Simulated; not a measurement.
# Si3S6: results and run times by method

Si3S6 has 9 atoms, and is taken here as neutral and with spin multiplicity 1. A run at the CCSD(T)/def2-SVP level (162 basis functions) needed 27 s, on 4 threads of an Arm Neoverse V2, building on an earlier run.

Neighbour distances: S–S 2.13 Å, Si–S 1.96 to 2.18 Å. Single points, computed with an electronic-structure code. Settings: no search from other starts. Each one ran with 4 threads of an Arm Neoverse V2.

| Method | Basis | Energy (hartree) | Correlation energy (hartree) | HOMO–LUMO gap (eV) | Dipole (D) | Wall time | Notes |
| --- | --- | --- | --- | --- | --- | --- | --- |
| LDA | def2-TZVP (333 functions) | −3246.40608 | – | 2.48 | – | 3.5 s | started from an earlier run |
| PBE-D4 | def2-TZVP (333 functions) | −3256.59631 | – | 2.53 | – | 6.0 s | started from an earlier run |
| r²SCAN-D4 | def2-TZVP (333 functions) | −3257.78526 | – | 2.82 | 3.40 | 18 s | started from an earlier run; also forces |
| HF | 6-31G (117 functions) | −3251.67494 | – | 9.60 | – | 1.4 s |  |
| B3LYP-D4 | def2-TZVP (333 functions) | −3258.18424 | – | 3.96 | – | 16 s | started from an earlier run |
| PBE0-D4 | def2-TZVP (333 functions) | −3256.84504 | – | 4.34 | – | 20 s | started from an earlier run |
| ωB97X-V | def2-TZVP (333 functions) | −3257.48510 | – | 8.53 | – | 36 s | started from an earlier run |
| MP2 | def2-TZVP (333 functions) | −3253.64100 | −1.31444 | – | – | 13 s | 45 frozen orbitals; started from an earlier run |
| RPA@PBE | def2-TZVP (333 functions) | −3254.36614 | −2.17768 | – | – | 14 s | 45 frozen orbitals; started from an earlier run |
| CCSD(T) | def2-SVP (162 functions) | −3252.30241 | −1.12564 | – | – | 27 s | 45 frozen orbitals; started from an earlier run |

No ratio to PBE-D4/def2-TZVP is drawn for the higher levels, because of different settings or a start from an earlier run.

The CCSD(T)/def2-SVP run was launched with `dft run in.yaml --threads 4 --pin off --events-out ev --progress --plain --max-ram 4787MiB`.

Times are wall-clock times, each measured once on a host shared with other jobs, which makes it rough. The program was a development build of December 2026, and later builds may differ in speed. The results hold for the settings shown, and need not be converged.
